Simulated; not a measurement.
# C7H10O: results and run times by method

C7H10O (SMILES C=C(O)C(C)C1C=C1) has 18 atoms, and is taken here as neutral and with spin multiplicity 1. A run at the CCSD(T)/def2-SVP level (162 basis functions) finished in 3.6 min, on 2 threads of an AMD EPYC (Zen 3).

Neighbour distances: C–O 1.37 Å, C–C 1.31 to 1.54 Å, O–H 0.98 Å, C–H 1.09 to 1.11 Å. Single points, run with an electronic-structure code. Hardware for each run: 2 threads of an AMD EPYC (Zen 3).
- MP2 (def2-TZVPP, 388 functions; 8 frozen orbitals): 77 s; energy −347.15634 hartree, correlation energy −1.39126 hartree
- CCSD(T) (def2-SVP, 162 functions; 8 frozen orbitals): 3.6 min; energy −346.63067 hartree, correlation energy −1.25118 hartree

No ratio is drawn from the two times, since the runs differ in settings.

Another geometry was used too. Neighbour distances: C–O 1.37 Å, C–C 1.30 to 1.53 Å, O–H 0.97 Å, C–H 1.06 to 1.09 Å. Single point, computed with an electronic-structure code. Settings: def2-SVP (162 functions); no search from other starts. r²SCAN-D4 took 7.5 s on 2 threads of an AMD EPYC (Zen 3). Result: energy −347.40815 hartree, HOMO–LUMO gap 4.02 eV.

The CCSD(T)/def2-SVP run was launched with `dft run input.yaml --threads 2 --pin off --max-ram 5220MiB --events-out events.jsonl --progress --plain --runs-dir runs`.

Each time is the wall time of a single run on a shared host, where other jobs can slow it. The times of the program are those of a development build of December 2026. Unless noted, its times include a search for a lower state from other starts. Results belong to these settings; their convergence is not shown here.
